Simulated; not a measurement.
# C2H7BFNSi: results and run times by method

C2H7BFNSi (SMILES C=C([SiH3])NBF) has 13 atoms, and is taken here as neutral and with spin multiplicity 1. A run at the CCSD(T)/def2-TZVPP level (295 basis functions) finished in 17 min, on 4 threads of an Arm Neoverse V2.

Neighbour distances include: Si–C 1.88 Å, B–F 1.33 Å, C–N 1.40 Å, C–C 1.34 Å. Single points, computed with an electronic-structure code. Each one ran with 4 threads of an Arm Neoverse V2.

| Method | Basis | Energy (hartree) | Correlation energy (hartree) | HOMO–LUMO gap (eV) | Dipole (D) | Wall time | Notes |
| --- | --- | --- | --- | --- | --- | --- | --- |
| PBE-D4 | def2-TZVPP (295 functions) | −549.09193 | – | 4.50 | 1.50 | 3.5 s | also forces |
| r²SCAN-D4 | def2-TZVPP (295 functions) | −549.38624 | – | 4.91 | 1.47 | 6.5 s | also forces |
| PBE0-D4 | def2-TZVPP (295 functions) | −549.14020 | – | 6.54 | – | 4.3 s |  |
| ωB97M-V | def2-TZVPP (295 functions) | −549.42853 | – | 10.71 | 1.47 | 15 s | also forces |
| ωB97X-V | def2-TZVPP (295 functions) | −549.42311 | – | 10.95 | – | 9.5 s |  |
| B2PLYP | def2-TZVPP (295 functions) | −549.23459 | – | – | – | 8.5 s | 10 frozen orbitals |
| MP2 | def2-QZVPP (565 functions) | −548.61084 | −1.07704 | – | – | 36 s | 10 frozen orbitals |
| CCSD(T) | def2-TZVPP (295 functions) | −548.60345 | −1.09035 | – | – | 17 min | 10 frozen orbitals |

On like hardware and at like settings, r²SCAN-D4/def2-TZVPP took about 1.9 times as long as PBE-D4/def2-TZVPP, and ωB97M-V/def2-TZVPP about 4.3 times. No ratio to PBE-D4/def2-TZVPP is drawn for the other higher levels, since the runs differ in settings.

The CCSD(T)/def2-TZVPP run was launched with `dft run in.yaml --threads 4 --pin off --events-out ev --progress --plain --max-ram 10444MiB`.

Times are wall-clock times, each measured once on a host shared with other jobs, which makes it rough. The program was a development build of December 2026, and later builds may differ in speed. Unless noted, its times include a search for a lower state from other starts. The results hold for the settings shown, and need not be converged.
